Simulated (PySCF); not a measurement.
# The cost of calculations on C6H7N3

C6H7N3 (SMILES C#Cc1nn(C)nc1C) has 16 atoms, and is taken here as neutral and with spin multiplicity 1. An NMR calculation at the PBE0/pcseg-1 level (161 basis functions) took 21 s in PySCF, on 1 thread of an Arm Neoverse V1. Every run below took under five minutes.

Neighbour distances: N–N 1.31 to 1.32 Å, C–N 1.33 to 1.43 Å, C–C 1.20 to 1.48 Å, C–H 1.05 to 1.09 Å. NMR calculations, run with PySCF 2.14.0 (with in-house routines). Settings: density fitting. Each one ran with 1 thread of an Arm Neoverse V1.
- CAM-B3LYP (ANO-RCC-VDZP, 161 functions): 68 s; mean C shielding 108.4 ppm, mean H shielding 28.57 ppm, HOMO–LUMO gap 8.70 eV
- PBE0 (pcseg-1, 161 functions): 21 s; mean C shielding 111.5 ppm, mean H shielding 28.51 ppm, HOMO–LUMO gap 6.36 eV

No cost ratio is given, since the runs differ in settings.

Each time is the wall time of a single run on a shared host, where other jobs can slow it. Results belong to these settings; their convergence is not shown here.
